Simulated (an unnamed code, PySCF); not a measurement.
# What r²SCAN cost for C3H7BGe

C3H7BGe (SMILES [BH2][GeH2][CH2]C#C) has 12 atoms, and is taken here as neutral and with spin multiplicity 1. An NMR calculation at the PBE0/pcSseg-1 level (144 basis functions) finished in PySCF.

Neighbour distances include: Ge–C 2.01 Å, B–Ge 2.00 Å, C–C 1.20 to 1.44 Å, Ge–H 1.51 Å. Single points, computed with the unnamed code. Hardware for each run: 2 threads of an Intel Xeon Platinum 8488C (Sapphire Rapids).

| Method | Basis | Energy (hartree) | Wall time | Notes |
| --- | --- | --- | --- | --- |
| r²SCAN-D4 | def2-SVP (123 functions) | −2219.79246 | 1.8 s | no search from other starts |
| HF | STO-3G (45 functions) | −2192.32295 | 0.30 s |  |

No ratio is drawn from the two times, since the runs differ in settings.

Neighbour distances include: Ge–C 2.01 Å, B–Ge 2.00 Å, C–C 1.20 to 1.44 Å, Ge–H 1.51 Å. NMR calculation with field gradients and a triplet excitation, computed with PySCF 2.14.0 (with in-house routines). Settings: pcSseg-1 (144 functions); density fitting; PBE0. Result: mean C shielding 131.5 ppm, mean H shielding 26.59 ppm, HOMO–LUMO gap 4.69 eV.

The r²SCAN-D4/def2-SVP run was launched with `dft run input.yaml --threads 2 --pin off --max-ram 4350MiB --events-out events.jsonl --progress --plain --runs-dir runs`.

Each time is the wall time of a single run on a host shared with other jobs, which makes it rough. The times of the unnamed code are those of a development build of December 2026. Unless noted, its times include a search for a lower state from other starts. Results belong to these settings; their convergence is not shown here.
